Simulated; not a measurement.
# The cost of calculations on C2FS

C2FS (SMILES [C]#CSF) has 4 atoms, and is taken here as neutral and with spin multiplicity 2. A run at the CCSD(T)/def2-SVP level (60 basis functions) needed 3.9 s, on 1 thread of an Intel Xeon 6975P-C (Granite Rapids). Every run below took under ten seconds.

Neighbour distances: S–F 1.63 Å, C–S 1.59 Å, C–C 1.30 Å. Single points, run with an electronic-structure code. Settings: unrestricted. Hardware for each run: 1 thread of an Intel Xeon 6975P-C (Granite Rapids).
- MP2 (def2-TZVPP, 135 functions; 8 frozen orbitals): 6.9 s; energy −573.28068 hartree, correlation energy −0.67491 hartree
- CCSD(T) (def2-SVP, 60 functions; 8 frozen orbitals): 3.9 s; energy −572.81209 hartree, correlation energy −0.57756 hartree

No ratio is drawn from the two times, since the runs differ in settings.

Another geometry was used too. Neighbour distances: S–F 1.66 Å, C–S 1.65 Å, C–C 1.24 Å. Single point, computed with an electronic-structure code. Settings: def2-SVP (60 functions); unrestricted; no search from other starts. r²SCAN-D4 took 1.4 s on 1 thread of an Intel Xeon 6975P-C (Granite Rapids). Result: energy −573.65893 hartree.

The CCSD(T)/def2-SVP run was launched with `dft run input.yaml --threads 1 --pin off --max-ram 2610MiB --events-out events.jsonl --progress --plain --runs-dir runs`.

Each time is the wall time of a single run on a shared host, where other jobs can slow it. The program was a development build of December 2026, and later builds may differ in speed. Unless noted, its times include a search for a lower state from other starts. Results belong to these settings; their convergence is not shown here.
